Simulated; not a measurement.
What r²SCAN and CCSD(T) cost for CH2NaOSi

CH2NaOSi (SMILES C=[Si]1[O][Na-]1) has 6 atoms, and is taken here with a charge of −1 and with spin multiplicity 1. A run at the CCSD(T)/def2-SVPD level (101 basis functions) needed 6.6 s, on 2 threads of an Arm Neoverse V2.

Neighbour distances include: Na–Si 2.64 Å, Si–O 1.63 Å, Si–C 1.75 Å, Na–O 2.15 Å. Single points, computed with an electronic-structure code. Each run used 2 threads of an Arm Neoverse V2.

Method   Basis                        Energy (hartree)  Correlation energy (hartree)  HOMO–LUMO gap (eV)  Wall time  Notes
PBE0     def2-TZVPD (173 functions)   −566.04661        –                             1.58                3.9 s      also forces
MP2      def2-TZVPPD (194 functions)  −565.44653        −0.72707                      –                   3.9 s      8 frozen orbitals
CCSD(T)  def2-SVPD (101 functions)    −564.93897        −0.51563                      –                   6.6 s      8 frozen orbitals

No ratio to PBE0/def2-TZVPD is drawn for MP2/def2-TZVPPD or CCSD(T)/def2-SVPD, since the runs differ in settings.

Another geometry was used too. Neighbour distances include: Na–Si 2.60 Å, Si–O 1.57 Å, Si–C 1.79 Å, Na–O 2.10 Å. Single point, computed with an electronic-structure code. Settings: def2-SVPD (101 functions); no search from other starts. r²SCAN-D4 took 1.5 s on 2 threads of an Arm Neoverse V2. Result: energy −565.99135 hartree.

The CCSD(T)/def2-SVPD run was launched with:
    dft run input.yaml --threads 2 --pin off --max-ram 4350MiB --events-out events.jsonl --progress --plain --runs-dir runs

Times are wall-clock times, each measured once on a host shared with other jobs, which makes it rough. The program was a development build of December 2026, and later builds may differ in speed. Unless noted, its times include a search for a lower state from other starts. Results belong to these settings; their convergence is not shown here.
